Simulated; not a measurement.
# GaBSi2H3F: results and run times by method

GaBSi2H3F (SMILES F[SiH]1[SiH]2[BH][Ga]12) has 8 atoms, and is taken here as neutral and with spin multiplicity 3, which need not be its ground state. A run at the PBE0/def2-TZVPD level (244 basis functions) finished in 36 s, on 2 threads of an Intel Xeon 6975P-C (Granite Rapids).

Neighbour distances include: Ga–Si 2.39 to 2.56 Å, Ga–B 2.03 Å, Si–Si 2.35 Å, Si–F 1.65 Å. Single point, computed with an electronic-structure code. Settings: def2-TZVPD (244 functions); unrestricted. PBE0 took 36 s on 2 threads of an Intel Xeon 6975P-C (Granite Rapids). Result: energy −2629.71365 hartree.

Another geometry was used too. Neighbour distances include: Ga–Si 2.36 to 2.52 Å, Ga–B 2.01 Å, Si–Si 2.34 Å, Si–F 1.64 Å. Single point, computed with an electronic-structure code. Settings: def2-SVP (111 functions); unrestricted; no search from other starts. r²SCAN-D4 took 3.9 s on 2 threads of an Intel Xeon 6975P-C (Granite Rapids). Result: energy −2629.61714 hartree.

The PBE0/def2-TZVPD run was launched with `dft run input.yaml --threads 2 --pin off --max-ram 4350MiB --events-out events.jsonl --progress --plain --runs-dir runs`.

Times are wall-clock times, each measured once on a shared host, where other jobs can slow it. The times of the program are those of a development build of December 2026. Unless noted, its times include a search for a lower state from other starts. Results belong to these settings; their convergence is not shown here.
